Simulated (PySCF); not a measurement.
C6H7NO: results and run times by method

C6H7NO (SMILES OCc1ccccn1) has 15 atoms, and is taken here as neutral and with spin multiplicity 1. An NMR calculation at the PBE0/pcSseg-2 level (386 basis functions) took 2.8 min in PySCF, on 2 threads of an Intel Xeon at 2.5 GHz. Every run below took under ten minutes.

Neighbour distances include: C–O 1.39 Å, C–N 1.33 Å, C–C 1.38 to 1.51 Å, O–H 0.97 Å. NMR calculations, run with PySCF 2.14.0 (with in-house routines). Settings: pcSseg-2 (386 functions); density fitting. Each run used 2 threads of an Intel Xeon at 2.5 GHz.

Method   Mean C shielding (ppm)  Mean H shielding (ppm)  HOMO–LUMO gap (eV)  Wall time  Notes
KT3      59.2                    25.17                   4.14                3.0 min
B97-2    53.9                    25.04                   5.96                4.1 min
PBE0     52.0                    24.88                   6.25                2.8 min    also field gradients
ωB97X-D  50.9                    24.99                   9.83                5.1 min

With matching settings and hardware, ωB97X-D took about 1.7 times as long as KT3. No ratio to KT3 is drawn for PBE0, since the runs differ in settings.

Each time is the wall time of a single run on a shared host, where other jobs can slow it. Results belong to these settings; their convergence is not shown here.
